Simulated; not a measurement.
# Zn2F2 at 3 levels of theory: results, times and hardware

Zn2F2 has 4 atoms, and is taken here as neutral and with spin multiplicity 1. A run at the PBE0-D4/def2-TZVP level (158 basis functions) took 2.5 s, on 4 threads of an Arm Neoverse V1, building on an earlier run. Every run below took under ten seconds.

Neighbour distances: Zn–F 1.71 to 1.95 Å. Single points, computed with an electronic-structure code. Settings: def2-TZVP (158 functions); no search from other starts; started from an earlier run. Each one ran with 4 threads of an Arm Neoverse V1.

| Method | Energy (hartree) | HOMO–LUMO gap (eV) | Wall time |
| --- | --- | --- | --- |
| PBE-D4 | −3757.89955 | 1.73 | 1.4 s |
| r²SCAN-D4 | −3758.50202 | 1.86 | 3.1 s |
| PBE0-D4 | −3757.92294 | 2.91 | 2.5 s |

No ratio to PBE-D4 is drawn for r²SCAN-D4 or PBE0-D4, because of a start from an earlier run.

The PBE0-D4 run was launched with `dft run in.yaml --threads 4 --pin off --events-out ev --progress --plain --max-ram 3916MiB`.

Times are wall-clock times, each measured once on a host shared with other jobs, which makes it rough. The times of the program are those of a development build of December 2026. Results belong to these settings; their convergence is not shown here.
